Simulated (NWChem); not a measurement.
C3H4P at 3 levels of theory: results, times and hardware

C3H4P (SMILES C#C[P-]C) has 8 atoms, and is taken here with a charge of −1 and with spin multiplicity 1. A run at the B3LYP/6-31G* level (72 basis functions) needed 28 s in NWChem, on 1 thread of an Intel Xeon Platinum 8488C (Sapphire Rapids). Every run below took under a minute.

Neighbour distances: C–P 1.73 to 1.88 Å, C–C 1.21 Å, C–H 1.05 to 1.09 Å. Single points with forces, computed with NWChem 7.3.0. Each run used 1 thread of an Intel Xeon Platinum 8488C (Sapphire Rapids).

Method  Basis                  Energy (hartree)  HOMO–LUMO gap (eV)  Wall time  Notes
BLYP    def2-SVPD              −457.76971        –                   35 s
HF      3-21G (48 functions)   −454.20784        –                   2.3 s
B3LYP   6-31G* (72 functions)  −458.00433        4.54                28 s       Cartesian functions

No ratio to BLYP/def2-SVPD is drawn for B3LYP/6-31G*, since the runs differ in settings. The highest filled level lies above zero in at least one run, where the extra charge is then held only by the finite basis.

The B3LYP/6-31G* run was launched with:
    nwchem c3h4p.nw > c3h4p.out

Times are wall-clock times, each measured once on a shared host, where other jobs can slow it. Results belong to these settings; their convergence is not shown here.
